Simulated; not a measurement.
# Timings for CH4BMgN: HF and r²SCAN

CH4BMgN (SMILES B[N+]1=[CH][MgH-]1) has 8 atoms, and is taken here as neutral and with spin multiplicity 1. A run at the r²SCAN-D4/def2-SVP level (80 basis functions) needed 2.4 s, on 2 threads of an Intel Xeon at 2.5 GHz (Skylake/Cascade Lake). Every run below took under ten seconds.

Neighbour distances include: Mg–N 2.57 Å, Mg–C 2.10 Å, C–N 1.25 Å, B–N 1.34 Å. Single points, computed with an electronic-structure code. Each one ran with 2 threads of an Intel Xeon at 2.5 GHz (Skylake/Cascade Lake).

| Method | Basis | Energy (hartree) | HOMO–LUMO gap (eV) | Wall time | Notes |
| --- | --- | --- | --- | --- | --- |
| r²SCAN-D4 | def2-SVP (80 functions) | −319.88322 | 3.50 | 2.4 s | no search from other starts |
| HF | STO-3G (28 functions) | −314.90496 | – | 0.33 s |  |

No cost ratio is given, since the runs differ in settings.

The r²SCAN-D4/def2-SVP run was launched with `dft run input.yaml --threads 2 --pin off --max-ram 4350MiB --events-out events.jsonl --progress --plain --runs-dir runs`.

Each time is the wall time of a single run on a shared host, where other jobs can slow it. The times of the program are those of a development build of December 2026. Unless noted, its times include a search for a lower state from other starts. Results belong to these settings; their convergence is not shown here.
